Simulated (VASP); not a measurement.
# Al3Si5C5N3 at 2 levels of theory: results, times and hardware

The system is a periodic cell of composition Al3Si5C5N3. A run at the HSE06 level (96 atoms, 1×1×1 k mesh) finished in 10 min in VASP, with 4 MPI ranks on an Intel Xeon Platinum 8259CL (Cascade Lake).

Cell: 96 atoms, space group P1, edges of 9.287, 10.759 and 10.052 Å, angles of 90°, 10.46 Å³ per atom. Single points with forces and stress, computed with VASP 6.6.1. Settings: no spin polarisation.
- PBEsol (plane waves to 600 eV with PAW (Al, C, N, Si); 1×1×1 shifted mesh; symmetry off; also fields on a grid): 26 min with 1 MPI rank on an AMD EPYC 9R45 (Zen 5); gap 2.43 eV, pressure 0.1 GPa, largest force 0.056 eV/Å
- HSE06 (plane waves to 520 eV with PAW (Al, C, N, Si); 1×1×1 mesh; PRECFOCK = Fast): 10 min with 4 MPI ranks on an Intel Xeon Platinum 8259CL (Cascade Lake); gap 3.28 eV, pressure −1.9 GPa, largest force 0.283 eV/Å

No cost ratio is given, since the runs differ in hardware and settings. The time of HSE06 includes a first step with PBE, which took 84 s.

Each step of the HSE06 run was launched with `mpirun -np 4 vasp_gam > vasp.out`.

Times are wall-clock times, each measured once on a host shared with other jobs, which makes it rough. Gaps are read on the k mesh, which can miss the band edges. The results hold for the settings shown, and need not be converged.
